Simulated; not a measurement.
# AlBO: results and run times by method

AlBO has 3 atoms, and is taken here as neutral and with spin multiplicity 3, which need not be its ground state. A run at the CCSD(T)/def2-QZVPP level (184 basis functions) needed 35 s, on 4 threads of an Arm Neoverse V1. Every run below took under a minute.

Neighbour distances: Al–B 2.25 Å, B–O 1.21 Å. Single points, computed with an electronic-structure code. Settings: unrestricted.

| Method | Basis | Energy (hartree) | Correlation energy (hartree) | Wall time | Hardware | Notes |
| --- | --- | --- | --- | --- | --- | --- |
| PBE | cc-pVDZ (46 functions) | −342.20249 | – | 1.1 s | 1 thread, AMD EPYC 7R13 (Zen 3) |  |
| r²SCAN | cc-pVDZ (46 functions) | −342.37502 | – | 2.7 s | 1 thread, AMD EPYC 7R13 (Zen 3) |  |
| HF | cc-pVDZ (46 functions) | −341.44833 | – | 0.64 s | 1 thread, AMD EPYC 7R13 (Zen 3) |  |
| B3LYP | cc-pVDZ (46 functions) | −342.47348 | – | 1.6 s | 1 thread, AMD EPYC 7R13 (Zen 3) |  |
| PBE0 | cc-pVDZ (46 functions) | −342.22420 | – | 1.7 s | 1 thread, AMD EPYC 7R13 (Zen 3) |  |
| ωB97M-V | cc-pVDZ (46 functions) | −342.40614 | – | 4.9 s | 1 thread, AMD EPYC 7R13 (Zen 3) |  |
| B2PLYP | cc-pVDZ (46 functions) | −342.24860 | – | 2.6 s | 1 thread, AMD EPYC 7R13 (Zen 3) | 7 frozen orbitals |
| RPA@PBE | cc-pVDZ (46 functions) | −341.88442 | −0.46560 | 2.0 s | 1 thread, AMD EPYC 7R13 (Zen 3) | 7 frozen orbitals |
| CCSD(T) | cc-pVDZ (46 functions) | −341.75649 | −0.30816 | 8.5 s | 1 thread, AMD EPYC 7R13 (Zen 3) | 7 frozen orbitals |
| CCSD(T) | def2-QZVPP (184 functions) | −341.89352 | −0.39870 | 35 s | 4 threads, Arm Neoverse V1 | 7 frozen orbitals |
| CCSDT(Q) | cc-pVDZ (46 functions) | −341.75892 | −0.31058 | 9.5 s | 1 × NVIDIA H100 + 2 threads, AMD EPYC 7R13 (Zen 3) | 7 frozen orbitals |

No ratio to PBE/cc-pVDZ is drawn for the higher levels, because of different hardware or settings or searches for a lower state. CCSDT(Q)/cc-pVDZ lies 2.43 millihartree below CCSD(T)/cc-pVDZ. A busy host probably lengthened the run of CCSDT(Q)/cc-pVDZ.

The CCSD(T)/def2-QZVPP run was launched with `dft run in.yaml --threads 4 --pin off --events-out ev --progress --plain --max-ram 9574MiB`.

Times are wall-clock times, each measured once on a shared host, where other jobs can slow it. Other jobs may have used the GPU too. The times of the program are those of a development build of December 2026. Unless noted, its times include a search for a lower state from other starts. The results hold for the settings shown, and need not be converged.
